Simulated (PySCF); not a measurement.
# What CAM-B3LYP and PBE0 cost for C5H7P2

C5H7P2 (SMILES Cc1pc[p-]c1C) has 14 atoms, and is taken here with a charge of −1 and with spin multiplicity 1. An NMR calculation at the PBE0/pcSseg-1 level (168 basis functions) took 18 s in PySCF, on 1 thread of an Arm Neoverse V2.

Neighbour distances: C–P 1.71 to 1.83 Å, C–C 1.39 to 1.50 Å, C–H 1.07 to 1.17 Å. TDDFT calculation with polarisability, computed with PySCF 2.14.0 (with in-house routines). Settings: def2-SVPD (204 functions); density fitting. CAM-B3LYP (5 singlets and 2 triplets) took 26 s on 1 thread of an Arm Neoverse V2. Result: lowest singlet excitation 3.87 eV, HOMO–LUMO gap 6.22 eV.

The geometry is the same as above. NMR calculation with field gradients and a triplet excitation, run with PySCF 2.14.0 (with in-house routines). Settings: pcSseg-1 (168 functions); density fitting. PBE0 took 18 s on 1 thread of an Arm Neoverse V2. Result: mean C shielding 78.2 ppm, mean H shielding 27.52 ppm, HOMO–LUMO gap 4.87 eV.

Times are wall-clock times, each measured once on a host shared with other jobs, which makes it rough. Results belong to these settings; their convergence is not shown here.
